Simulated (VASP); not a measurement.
# TlSi2Se2: results and run times by method

The system is a crystal of composition TlSi2Se2. A run at the r²SCAN level (5 atoms, 6×6×6 k mesh) needed 3.9 min in VASP, with 1 MPI rank on an AMD EPYC (Zen 5). Every run below took under five minutes.

Cell: 5 atoms, space group I4/mmm, edges of 4.060, 4.060 and 7.569 Å, angles of 74.4°, 74.4° and 90°, 23.09 Å³ per atom. Single points with forces and stress, run with VASP 6.6.1. Settings: no spin polarisation. Hardware for each run: 1 MPI rank on an AMD EPYC (Zen 5).
- PBEsol (plane waves to 500 eV with PAW (Se, Si, Tl_d); 5×5×5 mesh): 26 s; no gap, pressure 4.7 GPa, largest force 1.243 eV/Å
- r²SCAN (plane waves to 550 eV with PAW (Se, Si, Tl_d); 6×6×6 mesh): 3.9 min; no gap, pressure 7.0 GPa, largest force 1.132 eV/Å

No ratio is drawn from the two times, since the runs differ in settings. The forces show that the atoms are well away from equilibrium. The time of r²SCAN includes a first step with PBE, which took 43 s.

Each step of the r²SCAN run was launched with `mpirun -np 1 vasp_std > vasp.out`.

Each time is the wall time of a single run on a shared host, where other jobs can slow it. The results hold for the settings shown, and need not be converged.
